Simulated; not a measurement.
# Timings for BPH3Cl3: PBE, PBE0 and more

BPH3Cl3 has 8 atoms, and is taken here with a charge of +1 and with spin multiplicity 2. A run at the PBE0-D4/def2-TZVP level (197 basis functions) finished in 20 s, on 4 threads of an Arm Neoverse V1, building on an earlier run. Every run below took under a minute.

Neighbour distances: B–Cl 1.83 Å, B–P 2.03 Å, P–H 1.41 Å. Single points, run with an electronic-structure code. Settings: def2-TZVP (197 functions); unrestricted; no search from other starts; started from an earlier run. Each run used 4 threads of an Arm Neoverse V1.
- PBE-D4: 5.5 s; energy −1747.66856 hartree
- r²SCAN-D4: 24 s; energy −1748.28607 hartree
- PBE0-D4: 20 s; energy −1747.79872 hartree

No ratio to PBE-D4 is drawn for r²SCAN-D4 or PBE0-D4, because of a start from an earlier run.

The PBE0-D4 run was launched with `dft run in.yaml --threads 4 --pin off --events-out ev --progress --plain --max-ram 3916MiB`.

Times are wall-clock times, each measured once on a shared host, where other jobs can slow it. The times of the program are those of a development build of December 2026. The results hold for the settings shown, and need not be converged.
